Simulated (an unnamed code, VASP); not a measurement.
# Ta7AlO19: results and run times by method

The system is a supercell of composition Ta7AlO19. A run at the HSE06 level (27 atoms, 1×1×1 shifted k mesh) needed 25 s in the unnamed code, on 8 threads of an Intel Xeon Platinum 8259CL (Cascade Lake), building on an earlier run.

Cell: 27 atoms, edges of 12.505, 6.727 and 13.272 Å, angles of 68.6°, 30.1° and 81.3°, 18.07 Å³ per atom. Single points with forces, run with the unnamed code. Settings: a 1×1×1 shifted k mesh; no spin polarisation.

| Method | Basis | Gap (eV) | Largest force (eV/Å) | Wall time | Hardware | Notes |
| --- | --- | --- | --- | --- | --- | --- |
| PBEsol | PAW (an earlier set), 550 eV | 3.15 | 0.019 | 3.6 s | 1 × NVIDIA H100 + 2 threads, AMD EPYC 7R13 (Zen 3) |  |
| r²SCAN | PAW (an earlier set), 500 eV | 3.60 | 0.168 | 3.6 s | 1 × NVIDIA H100 + 2 threads, AMD EPYC 7R13 (Zen 3) |  |
| HSE06 | PAW (an earlier set), 420 eV | 4.68 | 0.372 | 25 s | 8 threads, Intel Xeon Platinum 8259CL (Cascade Lake) | started from an earlier run; also populations and analysis of states |
| HSE06 | PAW (an earlier set), 420 eV | 4.68 | 0.372 | 12 s | 1 × NVIDIA H100 + 2 threads, AMD EPYC 7R13 (Zen 3) | started from an earlier run; also populations and analysis of states |

No ratio to PBEsol is drawn for r²SCAN, HSE06 (CPU) or HSE06 (GPU), since the runs differ in hardware or settings.

The cell is the same as above. Single points with forces and stress, computed with VASP 6.6.1. Settings: a 1×1×1 shifted k mesh; no spin polarisation; symmetry off. Each run used 1 MPI rank on an Intel Xeon (Emerald Rapids).

| Method | Basis | Pressure (GPa) | Largest force (eV/Å) | Notes |
| --- | --- | --- | --- | --- |
| LDA | PAW (Al, O, Ta_pv), 520 eV | −3.5 | 0.198 |  |
| r²SCAN | PAW (Al, O, Ta_pv), 580 eV | −0.6 | 0.276 | also fields on a grid |
| HSE06 | PAW (Al, O, Ta_pv), 520 eV | −2.2 | 0.215 | PRECFOCK = Fast |

The HSE06 (unnamed code, CPU) run was launched with `dft run input.yaml --threads 8 --pin off --max-ram 19783MiB --backend cpu --events-out ev --progress --plain --runs-dir out`.

Each time is the wall time of a single run on a shared host, where other jobs can slow it. Other jobs may have used the GPU too. The times of the unnamed code are those of a development build of December 2026. Gaps lie between the cell's highest filled and lowest empty level on the k mesh. The 1×1×1 mesh is coarse, and a denser one would cost more. Results belong to these settings; their convergence is not shown here.
